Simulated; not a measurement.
# GeSiHO at 2 levels of theory: results, times and hardware

GeSiHO (SMILES [O-][Si]#[GeH]) has 4 atoms, and is taken here with a charge of −1 and with spin multiplicity 1. A run at the CCSD(T)/def2-TZVPPD level (159 basis functions) finished in 12 s, on 2 threads of an Arm Neoverse V2. Every run below took under a minute.

Neighbour distances: Ge–Si 2.23 Å, Si–O 1.59 Å, Ge–H 1.71 Å. Single points, run with an electronic-structure code. Each run used 2 threads of an Arm Neoverse V2.

| Method | Basis | Energy (hartree) | Correlation energy (hartree) | HOMO–LUMO gap (eV) | Wall time | Notes |
| --- | --- | --- | --- | --- | --- | --- |
| PBE0 | def2-TZVPD (146 functions) | −2441.94125 | – | 3.34 | 2.3 s | also forces |
| CCSD(T) | def2-TZVPPD (159 functions) | −2440.43527 | −0.65589 | – | 12 s | 15 frozen orbitals |

No ratio is drawn from the two times, since the runs differ in settings.

The CCSD(T)/def2-TZVPPD run was launched with `dft run input.yaml --threads 2 --pin off --max-ram 4350MiB --events-out events.jsonl --progress --plain --runs-dir runs`.

Each time is the wall time of a single run on a shared host, where other jobs can slow it. The times of the program are those of a development build of December 2026. Unless noted, its times include a search for a lower state from other starts. Results belong to these settings; their convergence is not shown here.
